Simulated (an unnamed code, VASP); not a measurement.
# How long does r²SCAN take for RbK2F3?

The system is a crystal of composition RbK2F3. A relaxation of cell and atoms at the r²SCAN+rVV10 level (6 atoms, 12×12×4 k mesh) finished in 63 s in the unnamed code, on 2 threads of an AMD EPYC 7R13 (Zen 3).

Starting cell: 6 atoms, space group P-3m1, edges of 3.821, 3.821 and 9.384 Å, angles of 90°, 90° and 120°, 19.77 Å³ per atom. Relaxation of cell and atoms, computed with the unnamed code. Further output: fields on a grid. Settings: plane waves to 500 eV with PAW; a 12×12×4 k mesh; no spin polarisation. r²SCAN+rVV10 took 63 s on 2 threads of an AMD EPYC 7R13 (Zen 3). Result: relaxed volume 19.49 Å³/atom, gap 6.73 eV.

The cell is the same as at the start above. Single point with forces and stress, run with VASP 6.6.1. Settings: plane waves to 520 eV with PAW (F, K_sv, Rb_sv); a 6×6×2 k mesh; no spin polarisation. PBEsol result: gap 5.96 eV, pressure 0.0 GPa.

The r²SCAN+rVV10 run was launched with `dft run input.yaml --threads 2 --pin off --max-ram 29491MiB --backend cpu --events-out ev --progress --plain --runs-dir out`.

Times are wall-clock times, each measured once on a shared host, where other jobs can slow it. The times of the unnamed code are those of a development build of December 2026. Gaps are read on the k mesh, which can miss the band edges. The results hold for the settings shown, and need not be converged.
